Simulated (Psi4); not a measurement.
# Timings for BPNH5: DSD-PBEP86, CCSD and more

BPNH5 has 8 atoms, and is taken here with a charge of +1 and with spin multiplicity 2. A run at the CCSD/def2-SVPD level (104 basis functions) finished in 1.8 min in Psi4, on 1 thread of an Intel Xeon Platinum 8259CL (Cascade Lake).

Neighbour distances include: B–P 1.91 Å, B–N 1.38 Å, P–H 1.38 to 1.39 Å, N–H 1.01 Å. Single points, run with Psi4 1.11. Settings: def2-SVPD (104 functions); unrestricted.

| Method | Energy (hartree) | Correlation energy (hartree) | Wall time | Hardware | Notes |
| --- | --- | --- | --- | --- | --- |
| DSD-PBEP86 | −423.01273 | – | 44 s | 1 thread, AMD EPYC 7B13 (Zen 3) | 7 frozen orbitals; density fitting for correlation |
| MP3 | −422.76126 | −0.40733 | 40 s | 1 thread, AMD EPYC 7B13 (Zen 3) | 7 frozen orbitals |
| CCSD | −422.76985 | −0.41591 | 1.8 min | 1 thread, Intel Xeon Platinum 8259CL (Cascade Lake) | 7 frozen orbitals |

No ratio to DSD-PBEP86 is drawn for MP3 or CCSD, since the runs differ in hardware or settings.

The CCSD run was launched with `python run.py`.

Each time is the wall time of a single run on a host shared with other jobs, which makes it rough. Results belong to these settings; their convergence is not shown here.
